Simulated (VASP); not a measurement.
# How long does r²SCAN take for BaCrAg2S4?

The system is a crystal of composition BaCrAg2S4. A run at the r²SCAN level (8 atoms, 5×5×5 k mesh) needed 15 min in VASP, with 1 MPI rank on an AMD EPYC (Zen 5).

Cell: 8 atoms, space group I222, edges of 6.248 Å, angles of 112.3°, 101.2° and 115.2°, 23.09 Å³ per atom. Single point with forces and stress, run with VASP 6.6.1. Settings: plane waves to 550 eV with PAW (Ag, Ba_sv, Cr_pv, S); a 5×5×5 k mesh; no spin polarisation. r²SCAN took 15 min with 1 MPI rank on an AMD EPYC (Zen 5). Result: no gap, pressure −2.5 GPa, largest force 1.747 eV/Å.

The forces show that the atoms are well away from equilibrium. The time of r²SCAN includes a first step with PBE, which took 4.2 min.

Another cell: 16 atoms, space group I222, edges of 6.185, 6.185 and 12.369 Å, angles of 112.3°, 101.2° and 115.2°, 22.40 Å³ per atom. Single point with forces, stress, populations and fields on a grid, run with VASP 6.6.1. Settings: plane waves to 500 eV with PAW (Ag, Ba_sv, Cr_pv, S); a 4×4×2 k mesh; spin-polarised. PBE+U (U = 5.56 eV on Cr) took 12 min with 4 MPI ranks on an Intel Xeon Platinum 8488C (Sapphire Rapids). Result: no gap, pressure 4.5 GPa, largest force 0.605 eV/Å, net moment 4.89 μB.

The forces show that the atoms are well away from equilibrium.

Each step of the r²SCAN run was launched with `mpirun -np 1 vasp_std > vasp.out`.

Times are wall-clock times, each measured once on a shared host, where other jobs can slow it. Results belong to these settings; their convergence is not shown here.
